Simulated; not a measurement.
# Sn3O4 at 3 levels of theory: results, times and hardware

The system is a crystal of composition Sn3O4. A run at the r²SCAN level (14 atoms, 6×6×6 k mesh) finished in 5.2 min, on 4 threads of an Arm Neoverse V1.

Cell: 14 atoms, space group Pmmm, edges of 7.196, 5.845 and 6.099 Å, angles of 90°, 18.32 Å³ per atom. Single points with forces, stress, bands on a path, DOS, populations and fields on a grid, run with an electronic-structure code. Settings: a 6×6×6 k mesh; no spin polarisation. Hardware for each run: 4 threads of an Arm Neoverse V1.

| Method | Basis | Gap (eV) | Pressure (GPa) | Largest force (eV/Å) | Wall time |
| --- | --- | --- | --- | --- | --- |
| LDA | PAW, 420 eV | none | −6.5 | 0.306 | 3.1 min |
| PBE | PAW, 420 eV | none | 0.0 | 0.003 | 3.2 min |
| r²SCAN | PAW, 500 eV | none | −4.6 | 0.307 | 5.2 min |

No ratio to PBE is drawn for r²SCAN, since the runs differ in settings.

The r²SCAN run was launched with `dft run input.yaml --threads 4 --pin off --max-ram 10240MiB --backend cpu --events-out ev --progress --plain --runs-dir out`.

Times are wall-clock times, each measured once on a host shared with other jobs, which makes it rough. The program was a development build of December 2026, and later builds may differ in speed. Results belong to these settings; their convergence is not shown here.
